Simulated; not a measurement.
# CH7GaSSi: results and run times by method

CH7GaSSi (SMILES [CH3][GaH][SiH2]S) has 11 atoms, and is taken here as neutral and with spin multiplicity 1. A run at the CCSD(T)/def2-TZVPP level (261 basis functions) took 2.3 min, on 4 threads of an Arm Neoverse V2. Every run below took under five minutes.

Neighbour distances include: Ga–Si 2.36 Å, Ga–C 1.97 Å, Si–S 2.22 Å, Ga–H 1.57 Å. Single points, computed with an electronic-structure code. Each one ran with 4 threads of an Arm Neoverse V2.

| Method | Basis | Energy (hartree) | Correlation energy (hartree) | HOMO–LUMO gap (eV) | Dipole (D) | Wall time | Notes |
| --- | --- | --- | --- | --- | --- | --- | --- |
| PBE-D4 | def2-TZVPP (261 functions) | −2654.24507 | – | 4.05 | 0.60 | 2.4 s | also forces |
| r²SCAN-D4 | def2-TZVPP (261 functions) | −2654.82615 | – | 4.52 | 0.69 | 4.8 s | also forces |
| B3LYP-D4 | def2-TZVPP (261 functions) | −2655.02484 | – | 5.43 | 0.81 | 4.9 s | also forces |
| PBE0-D4 | def2-TZVPP (261 functions) | −2654.35556 | – | 5.84 | – | 3.3 s |  |
| ωB97X-V | def2-TZVPP (261 functions) | −2654.61782 | – | 9.91 | – | 8.0 s |  |
| B2PLYP | def2-TZVPP (261 functions) | −2654.25334 | – | – | – | 5.5 s | 20 frozen orbitals |
| MP2 | def2-QZVPP (496 functions) | −2652.77652 | −1.00688 | – | – | 21 s | 20 frozen orbitals |
| CCSD(T) | def2-TZVPP (261 functions) | −2652.51307 | −0.80549 | – | – | 2.3 min | 20 frozen orbitals |

On like hardware and at like settings, r²SCAN-D4/def2-TZVPP took about 2.0 times as long as PBE-D4/def2-TZVPP, and B3LYP-D4/def2-TZVPP about 2.0 times. No ratio to PBE-D4/def2-TZVPP is drawn for the other higher levels, since the runs differ in settings.

The CCSD(T)/def2-TZVPP run was launched with `dft run in.yaml --threads 4 --pin off --events-out ev --progress --plain --max-ram 10444MiB`.

Times are wall-clock times, each measured once on a host shared with other jobs, which makes it rough. The program was a development build of December 2026, and later builds may differ in speed. Unless noted, its times include a search for a lower state from other starts. Results belong to these settings; their convergence is not shown here.
